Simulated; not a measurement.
# What r²SCAN and PBE0 cost for BSi2H7

BSi2H7 (SMILES B[SiH2][SiH3]) has 10 atoms, and is taken here as neutral and with spin multiplicity 3, which need not be its ground state. A run at the PBE0/def2-TZVPD level (186 basis functions) needed 5.7 s, on 2 threads of an Intel Xeon at 2.7 GHz. Every run below took under ten seconds.

Neighbour distances: Si–Si 2.36 Å, B–Si 2.00 Å, Si–H 1.49 to 1.50 Å, B–H 1.20 Å. Single point, run with an electronic-structure code. Settings: def2-TZVPD (186 functions); unrestricted. PBE0 took 5.7 s on 2 threads of an Intel Xeon at 2.7 GHz. Result: energy −607.61057 hartree.

Another geometry was used too. Neighbour distances: Si–Si 2.33 Å, B–Si 1.94 Å, Si–H 1.46 to 1.48 Å, B–H 1.17 Å. Single point, run with an electronic-structure code. Settings: def2-SVP (85 functions); unrestricted; no search from other starts. r²SCAN-D4 took 2.2 s on 2 threads of an Intel Xeon at 2.7 GHz. Result: energy −607.58572 hartree.

The PBE0/def2-TZVPD run was launched with `dft run input.yaml --threads 2 --pin off --max-ram 4350MiB --events-out events.jsonl --progress --plain --runs-dir runs`.

Each time is the wall time of a single run on a shared host, where other jobs can slow it. The program was a development build of December 2026, and later builds may differ in speed. Unless noted, its times include a search for a lower state from other starts. Results belong to these settings; their convergence is not shown here.
